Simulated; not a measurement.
# How long does CCSDT(Q) take for ZrGe?

ZrGe has 2 atoms, and is taken here as neutral and with spin multiplicity 3, which need not be its ground state. A run at the CCSDT(Q)/def2-TZVPP level (104 basis functions) took 78 s, on one NVIDIA H100 GPU and 2 threads of an AMD EPYC 7R13 (Zen 3). Every run below took under five minutes.

Neighbour distances: Zr–Ge 2.46 Å. Single points, run with an electronic-structure code. Settings: core potential.

| Method | Basis | Energy (hartree) | Correlation energy (hartree) | Dipole (D) | Wall time | Hardware | Notes |
| --- | --- | --- | --- | --- | --- | --- | --- |
| BLYP | def2-SVP (63 functions) | −2123.67687 | – | – | 43 s | 1 thread, Arm Neoverse V1 | unrestricted |
| PBE | def2-SVP (63 functions) | −2123.33941 | – | – | 39 s | 1 thread, Arm Neoverse V1 | unrestricted |
| r²SCAN | def2-SVP (63 functions) | −2123.64800 | – | 3.25 | 2.2 min | 1 thread, Arm Neoverse V1 | unrestricted; also forces |
| HF | def2-SVP (63 functions) | −2121.51546 | – | – | 19 s | 1 thread, Arm Neoverse V1 | unrestricted |
| B3LYP | def2-SVP (63 functions) | −2123.69557 | – | – | 36 s | 1 thread, Arm Neoverse V1 | unrestricted |
| BHLYP | def2-SVP (63 functions) | −2123.51391 | – | – | 68 s | 1 thread, Arm Neoverse V1 | unrestricted |
| ωB97M-V | def2-SVP (63 functions) | −2123.42280 | – | 3.15 | 76 s | 1 thread, Arm Neoverse V1 | unrestricted; also forces |
| B2PLYP | def2-SVP (63 functions) | −2123.04546 | – | – | 3.5 min | 1 thread, Arm Neoverse V1 | 18 frozen orbitals; unrestricted |
| MP2 | def2-SVP (63 functions) | −2121.61144 | −0.09598 | – | 27 s | 1 thread, Arm Neoverse V1 | 18 frozen orbitals; unrestricted; also forces |
| RPA@PBE | def2-SVP (63 functions) | −2121.74394 | −0.29602 | – | 37 s | 1 thread, Arm Neoverse V1 | 18 frozen orbitals; unrestricted |
| CCSD(T) | def2-TZVPP (104 functions) | −2121.97035 | −0.21987 | – | 49 s | 1 × NVIDIA H100 + 2 threads, AMD EPYC 7R13 (Zen 3) | 18 frozen orbitals; restricted open-shell |
| CCSDT(Q) | def2-TZVPP (104 functions) | −2121.97539 | −0.22491 | – | 78 s | 1 × NVIDIA H100 + 2 threads, AMD EPYC 7R13 (Zen 3) | 18 frozen orbitals; restricted open-shell |

No ratio to PBE/def2-SVP is drawn for the higher levels, because of different hardware or settings or searches for a lower state. ⟨S²⟩ of the unrestricted determinant reaches 3.49, against 2.00 for a pure spin state. CCSDT(Q)/def2-TZVPP lies 5.04 millihartree below CCSD(T)/def2-TZVPP. The T1 diagnostic reaches 0.100, so coupled cluster is less dependable here than usual. A busy host probably lengthened the run of CCSDT(Q)/def2-TZVPP.

The CCSDT(Q)/def2-TZVPP run was launched with `dft run in.yaml --threads 2 --pin off --events-out ev --progress --plain --max-ram 24576MiB --backend cuda --devices 0, --max-vram 18GiB`.

Times are wall-clock times, each measured once on a host shared with other jobs, which makes it rough. Other jobs may have used the GPU too. The program was a development build of December 2026, and later builds may differ in speed. Unless noted, its times include a search for a lower state from other starts. The results hold for the settings shown, and need not be converged.
